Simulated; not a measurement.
# ZnSnN2: results and run times by method

The system is a crystal of composition ZnSnN2. A run at the HSE06 level (8 atoms, 4×4×4 k mesh) finished in 50 s, on one NVIDIA H100 GPU and 2 threads of an AMD EPYC 7R13 (Zen 3). Every run below took under five minutes.

Cell: 8 atoms, space group Pmc2_1, edges of 3.375, 5.821 and 5.472 Å, angles of 90°, 13.44 Å³ per atom. Single points with forces and stress, computed with an electronic-structure code. Settings: no spin polarisation.

| Method | Basis | k mesh | Gap (eV) | Pressure (GPa) | Largest force (eV/Å) | Wall time | Hardware | Notes |
| --- | --- | --- | --- | --- | --- | --- | --- | --- |
| PBE | PAW, 420 eV | 8×4×6 | 0.17 | 4.8 | 0.168 | 20 s | 2 threads, AMD EPYC 7R13 (Zen 3) | also bands on a path |
| r²SCAN | PAW, 500 eV | 6×4×4 | 0.47 | 0.0 | 0.003 | 18 s | 2 threads, Arm Neoverse V2 |  |
| HSE06 | PAW, 420 eV | 4×4×4 | 1.30 | −0.6 | 0.310 | 50 s | 1 × NVIDIA H100 + 2 threads, AMD EPYC 7R13 (Zen 3) | also bands on a path |
| PBE0 | PAW, 420 eV | 4×4×4 | 1.94 | −0.7 | 0.317 | 54 s | 1 × NVIDIA H100 + 2 threads, AMD EPYC 7R13 (Zen 3) | also bands on a path |

No ratio to PBE is drawn for r²SCAN, HSE06 or PBE0, since the runs differ in hardware and settings.

Starting cell: 8 atoms, space group Pmc2_1, edges of 3.368, 5.803 and 5.465 Å, angles of 90°, 13.35 Å³ per atom. Relaxation of cell and atoms, run with an electronic-structure code. Settings: plane waves to 500 eV with PAW; an 8×4×4 k mesh; no spin polarisation. r²SCAN+rVV10 took 67 s on 4 threads of an Arm Neoverse V1. Result: relaxed volume 13.33 Å³/atom, gap 0.46 eV.

The r²SCAN+rVV10 run was launched with `dft run input.yaml --threads 4 --pin off --max-ram 4608MiB --backend cpu --events-out ev --progress --plain --runs-dir out`.

Each time is the wall time of a single run on a shared host, where other jobs can slow it. Other jobs may have used the GPU too. The program was a development build of December 2026, and later builds may differ in speed. Gaps are read on the k mesh, which can miss the band edges. Results belong to these settings; their convergence is not shown here.
